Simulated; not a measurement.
How long does CCSD(T) take for BGeSiH6F?

BGeSiH6F (SMILES F[BH][GeH2][SiH3]) has 10 atoms, and is taken here as neutral and with spin multiplicity 1. A run at the CCSD(T)/def2-SVP level (108 basis functions) needed 7.8 s, on 2 threads of an Arm Neoverse V2. Every run below took under ten seconds.

Neighbour distances include: Ge–Si 2.39 Å, B–Ge 2.07 Å, B–F 1.32 Å, Ge–H 1.54 Å. Single points, run with an electronic-structure code. Each run used 2 threads of an Arm Neoverse V2.

Method   Basis                       Energy (hartree)  Correlation energy (hartree)  HOMO–LUMO gap (eV)  Dipole (D)  Wall time  Notes
PBE0     def2-TZVPD (228 functions)  −2494.36739       –                             6.05                0.56        7.2 s      also forces
MP2      def2-TZVPP (236 functions)  −2492.75224       −0.73706                      –                   –           4.5 s      16 frozen orbitals
CCSD(T)  def2-SVP (108 functions)    −2492.15638       −0.66364                      –                   –           7.8 s      16 frozen orbitals

No ratio to PBE0/def2-TZVPD is drawn for MP2/def2-TZVPP or CCSD(T)/def2-SVP, since the runs differ in settings.

Another geometry was used too. Neighbour distances include: Ge–Si 2.35 Å, B–Ge 2.01 Å, B–F 1.31 Å, Ge–H 1.51 Å. Single point, run with an electronic-structure code. Settings: def2-SVP (108 functions); no search from other starts. r²SCAN-D4 took 1.7 s on 2 threads of an Arm Neoverse V2. Result: energy −2494.27434 hartree.

The CCSD(T)/def2-SVP run was launched with:
    dft run input.yaml --threads 2 --pin off --max-ram 4350MiB --events-out events.jsonl --progress --plain --runs-dir runs

Times are wall-clock times, each measured once on a shared host, where other jobs can slow it. The times of the program are those of a development build of December 2026. Unless noted, its times include a search for a lower state from other starts. Results belong to these settings; their convergence is not shown here.
